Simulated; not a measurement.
# BSi95C96: results and run times by method

The system is a supercell of composition BSi95C96 with a charge of +1 per cell. A run at the HSE06 level (192 atoms, 1×1×1 shifted k mesh) finished in 2.0 min, on one NVIDIA GB300 GPU and 8 threads of an Arm Neoverse V2. Every run below took under five minutes.

Cell: 192 atoms, edges of 12.312, 15.994 and 10.076 Å, angles of 90°, 10.33 Å³ per atom. Single points with forces, populations and analysis of states, run with an electronic-structure code. Settings: a 1×1×1 shifted k mesh; no spin polarisation; symmetry off. Hardware for each run: one NVIDIA GB300 GPU and 8 threads of an Arm Neoverse V2.
- r²SCAN (plane waves to 500 eV with PAW): 12 s; gap 0.19 eV, largest force 0.305 eV/Å
- HSE06 (plane waves to 420 eV with PAW): 2.0 min; largest force 0.244 eV/Å

No cost ratio is given, since the runs differ in settings. At one k point in this cell, the results of HSE06 may be off.

The HSE06 run was launched with `dft run in.yaml --threads 8 --pin off --max-ram 118750MiB --runs-dir r --events-out ev --progress --plain --backend cuda --devices 0,`.

Times are wall-clock times, each measured once on a shared host, where other jobs can slow it. Other jobs may have used the GPU too. The program was a development build of December 2026, and later builds may differ in speed. Gaps lie between the cell's highest filled and lowest empty level on the k mesh. The results hold for the settings shown, and need not be converged.
